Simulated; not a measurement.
# C15H18Cl3CrO6: results and run times by method

C15H18Cl3CrO6 has 43 atoms, and is taken here with a charge of −1 and with spin multiplicity 3, which need not be its ground state. A run at the PBE0-D4/def2-TZVP level (915 basis functions) took 19 s, on one NVIDIA H100 GPU and 2 threads of an AMD EPYC 7R13 (Zen 3). Every run below took under a minute.

Neighbour distances include: Cr–O 1.95 Å, C–Cl 1.76 Å, C–O 1.28 Å, C–C 1.42 to 1.51 Å. Single points, computed with an electronic-structure code. Settings: def2-TZVP (915 functions); unrestricted; no search from other starts; density fitting. Each run used one NVIDIA H100 GPU and 2 threads of an AMD EPYC 7R13 (Zen 3).
- PBE-D4 (started from an earlier run): 16 s; energy −3457.63410 hartree
- r²SCAN-D4 (started from an earlier run): 19 s; energy −3458.94422 hartree
- PBE0-D4: 19 s; energy −3457.75663 hartree

No ratio to PBE-D4 is drawn for r²SCAN-D4 or PBE0-D4, because of different settings or a start from an earlier run. The highest filled level lies above zero in at least one run, where the extra charge is then held only by the finite basis. ⟨S²⟩ of the unrestricted determinant reaches 2.64, against 2.00 for a pure spin state.

The PBE0-D4 run was launched with `dft run in.yaml --threads 2 --pin off --events-out ev --progress --plain --max-ram 32768MiB --backend cuda --devices 0, --max-vram 18GiB`.

Each time is the wall time of a single run on a host shared with other jobs, which makes it rough. Other jobs may have used the GPU too. The times of the program are those of a development build of December 2026. Results belong to these settings; their convergence is not shown here.
